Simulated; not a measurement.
How long does B2GP-PLYP take for Si2H5SO?

Si2H5SO has 9 atoms, and is taken here with a charge of +1 and with spin multiplicity 1. A run at the B2GP-PLYP/x2c-TZVPPall level (227 basis functions) took 9.5 s, on 4 threads of an Arm Neoverse V2. Every run below took under ten seconds.

Neighbour distances: Si–S 2.13 to 2.14 Å, Si–O 1.64 Å, Si–H 1.48 to 1.50 Å, O–H 0.96 Å. Single points, run with an electronic-structure code. Hardware for each run: 4 threads of an Arm Neoverse V2.

Method     Basis                         Energy (hartree)  Wall time  Notes
PBEsol-D4  cc-pVTZ-DK (202 functions)    −1055.05503       1.6 s
B2GP-PLYP  x2c-TZVPPall (227 functions)  −1057.01824       9.5 s      16 frozen orbitals; also forces

No ratio is drawn from the two times, since the runs differ in settings.

The B2GP-PLYP/x2c-TZVPPall run was launched with:
    dft run in.yaml --threads 4 --pin off --events-out ev --progress --plain --max-ram 10444MiB

Times are wall-clock times, each measured once on a host shared with other jobs, which makes it rough. The times of the program are those of a development build of December 2026. Unless noted, its times include a search for a lower state from other starts. The results hold for the settings shown, and need not be converged.
